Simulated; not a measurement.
CH5GeNO at 11 levels of theory: results, times and hardware

CH5GeNO (SMILES N[C](=O)[GeH3]) has 9 atoms, and is taken here as neutral and with spin multiplicity 1. A run at the CCSD(T)/def2-TZVPP level (211 basis functions) finished in 1.9 min, on 4 threads of an Arm Neoverse V1.

Neighbour distances include: Ge–C 2.00 Å, C–O 1.21 Å, C–N 1.35 Å, Ge–H 1.53 to 1.54 Å. Single points, run with an electronic-structure code. Each one ran with 4 threads of an Arm Neoverse V1.

Method      Basis                       Energy (hartree)  Correlation energy (hartree)  HOMO–LUMO gap (eV)  Dipole (D)  Wall time  Notes
LDA         def2-TZVPP (211 functions)  −2243.64745       –                             4.50                –           1.1 s
revPBE-D4   def2-TZVPP (211 functions)  −2247.97503       –                             4.58                –           1.6 s
B97M-V      def2-TZVPP (211 functions)  −2247.74676       –                             5.20                –           6.5 s
r²SCAN-D4   def2-TZVPP (211 functions)  −2248.06811       –                             5.03                3.45        4.0 s      also forces
HSE06-D4    def2-TZVPP (211 functions)  −2247.70758       –                             6.22                –           2.5 s
PBE0-D4     def2-TZVPP (211 functions)  −2247.71594       –                             7.00                –           2.4 s
r²SCANh-D4  def2-TZVPP (211 functions)  −2248.04879       –                             5.95                –           4.3 s
B2PLYP      def2-TZVPP (211 functions)  −2247.66887       –                             –                   –           4.6 s      12 frozen orbitals
MP2         def2-QZVPP (410 functions)  −2246.74778       −1.16977                      –                   –           21 s       12 frozen orbitals
RPA@PBE     def2-TZVPP (211 functions)  −2246.82312       −1.36267                      –                   –           5.5 s      12 frozen orbitals
CCSD(T)     def2-TZVPP (211 functions)  −2246.44516       −0.91725                      –                   –           1.9 min    12 frozen orbitals

At the same numerical settings on the same kind of machine, B2PLYP/def2-TZVPP took about 4.3 times as long as LDA/def2-TZVPP, RPA@PBE/def2-TZVPP about 5.2 times and CCSD(T)/def2-TZVPP about 110 times. No ratio to LDA/def2-TZVPP is drawn for r²SCAN-D4/def2-TZVPP or MP2/def2-QZVPP, since the runs differ in settings.

The CCSD(T)/def2-TZVPP run was launched with:
    dft run in.yaml --threads 4 --pin off --events-out ev --progress --plain --max-ram 10444MiB

Times are wall-clock times, each measured once on a shared host, where other jobs can slow it. The times of the program are those of a development build of December 2026. Unless noted, its times include a search for a lower state from other starts. The results hold for the settings shown, and need not be converged.
